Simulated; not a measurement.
TaHO at 10 levels of theory: results, times and hardware

TaHO has 3 atoms, and is taken here as neutral and with spin multiplicity 1. A run at the CCSDT(Q)/def2-TZVPP level (101 basis functions) finished in 17 s, on one NVIDIA H100 GPU and 2 threads of an AMD EPYC 7R13 (Zen 3). Every run below took under a minute.

Neighbour distances: Ta–O 1.70 Å, Ta–H 1.78 Å. Single points, run with an electronic-structure code. Settings: core potential.

Method    Basis                       Energy (hartree)  Correlation energy (hartree)  Dipole (D)  Wall time  Hardware                                            Notes
PBE       def2-TZVPP (101 functions)  −132.79179        –                             –           24 s       1 thread, AMD EPYC 7R13 (Zen 3)                     unrestricted
r²SCAN    def2-TZVPP (101 functions)  −132.82804        –                             3.57        39 s       1 thread, AMD EPYC 7R13 (Zen 3)                     unrestricted; also forces
HF        def2-TZVPP (101 functions)  −131.83464        –                             –           8.0 s      1 thread, AMD EPYC 7R13 (Zen 3)                     unrestricted
B3LYP     def2-TZVPP (101 functions)  −132.85602        –                             –           11 s       1 thread, AMD EPYC 7R13 (Zen 3)                     unrestricted
ωB97M-V   def2-TZVPP (101 functions)  −132.71446        –                             3.50        41 s       1 thread, AMD EPYC 7R13 (Zen 3)                     unrestricted; also forces
ωB97X-V   def2-TZVPP (101 functions)  −132.76146        –                             –           41 s       1 thread, AMD EPYC 7R13 (Zen 3)                     unrestricted
B2PLYP    def2-TZVPP (101 functions)  −132.60648        –                             –           16 s       1 thread, AMD EPYC 7R13 (Zen 3)                     5 frozen orbitals; unrestricted
RPA@PBE   def2-TZVPP (101 functions)  −132.41133        −0.62203                      –           28 s       1 thread, AMD EPYC 7R13 (Zen 3)                     5 frozen orbitals; unrestricted
CCSD(T)   def2-TZVPP (101 functions)  −132.23978        −0.43076                      –           18 s       1 thread, AMD EPYC 7R13 (Zen 3)                     5 frozen orbitals; also forces
CCSD(T)   def2-QZVPP (168 functions)  −132.26833        −0.45409                      –           8.0 s      1 × NVIDIA H100 + 2 threads, AMD EPYC 7R13 (Zen 3)  5 frozen orbitals
CCSDT(Q)  def2-TZVPP (101 functions)  −132.24137        −0.43235                      –           17 s       1 × NVIDIA H100 + 2 threads, AMD EPYC 7R13 (Zen 3)  5 frozen orbitals

No ratio to PBE/def2-TZVPP is drawn for the higher levels, because of different hardware or settings or searches for a lower state. ⟨S²⟩ of the unrestricted determinant reaches 0.94, against 0.00 for a pure spin state. CCSDT(Q)/def2-TZVPP lies 1.59 millihartree below CCSD(T)/def2-TZVPP.

The CCSDT(Q)/def2-TZVPP run was launched with:
    dft run in.yaml --threads 2 --pin off --events-out ev --progress --plain --max-ram 24576MiB --backend cuda --devices 0, --max-vram 18GiB

Times are wall-clock times, each measured once on a host shared with other jobs, which makes it rough. Other jobs may have used the GPU too. The program was a development build of December 2026, and later builds may differ in speed. Unless noted, its times include a search for a lower state from other starts. The results hold for the settings shown, and need not be converged.
